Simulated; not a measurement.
C3H6O at 11 levels of theory: results, times and hardware

C3H6O (SMILES C#C.CO) has 10 atoms, and is taken here as neutral and with spin multiplicity 1. A run at the CCSD(T)/def2-TZVPPD level (253 basis functions) took 2.1 min, on 4 threads of an Arm Neoverse V1. Every run below took under five minutes.

Neighbour distances: C–O 1.41 Å, C–C 1.20 Å, O–H 0.96 Å, C–H 1.07 to 1.10 Å. No bond of normal length joins CH4O and C2H2, which come within 2.39 Å. Single points, run with an electronic-structure code. Each run used 4 threads of an Arm Neoverse V1.

Method     Basis                        Energy (hartree)  Correlation energy (hartree)  HOMO–LUMO gap (eV)  Wall time  Notes
BLYP-D4    def2-TZVPPD (253 functions)  −193.08173        –                             –                   2.1 s
PBE-D4     def2-TZVPPD (253 functions)  −192.89456        –                             –                   1.8 s
B97M-V     def2-TZVPPD (253 functions)  −193.11171        –                             –                   7.0 s
r²SCAN-D4  def2-TZVPPD (253 functions)  −193.02025        –                             –                   3.2 s
HF         STO-3G (26 functions)        −189.40169        –                             –                   0.10 s
B3LYP-D4   def2-TZVPPD (253 functions)  −193.15508        –                             –                   2.5 s
PBE0-D4    def2-TZVPPD (253 functions)  −192.90602        –                             7.81                2.4 s
ωB97M-V    def2-TZVPPD (253 functions)  −193.04980        –                             –                   7.5 s
B2PLYP     def2-TZVPPD (253 functions)  −192.98191        –                             –                   6.0 s      4 frozen orbitals
MP2        def2-QZVPPD (453 functions)  −192.74865        −0.79104                      –                   21 s       4 frozen orbitals
CCSD(T)    def2-TZVPPD (253 functions)  −192.75366        −0.80441                      –                   2.1 min    4 frozen orbitals

At the same numerical settings on the same kind of machine, ωB97M-V/def2-TZVPPD took about 4.3 times as long as PBE-D4/def2-TZVPPD, B2PLYP/def2-TZVPPD about 3.4 times and CCSD(T)/def2-TZVPPD about 71 times. No ratio to PBE-D4/def2-TZVPPD is drawn for MP2/def2-QZVPPD, since the runs differ in settings.

The CCSD(T)/def2-TZVPPD run was launched with:
    dft run in.yaml --threads 4 --pin off --events-out ev --progress --plain --max-ram 9574MiB

Times are wall-clock times, each measured once on a shared host, where other jobs can slow it. The times of the program are those of a development build of December 2026. Unless noted, its times include a search for a lower state from other starts. The results hold for the settings shown, and need not be converged.
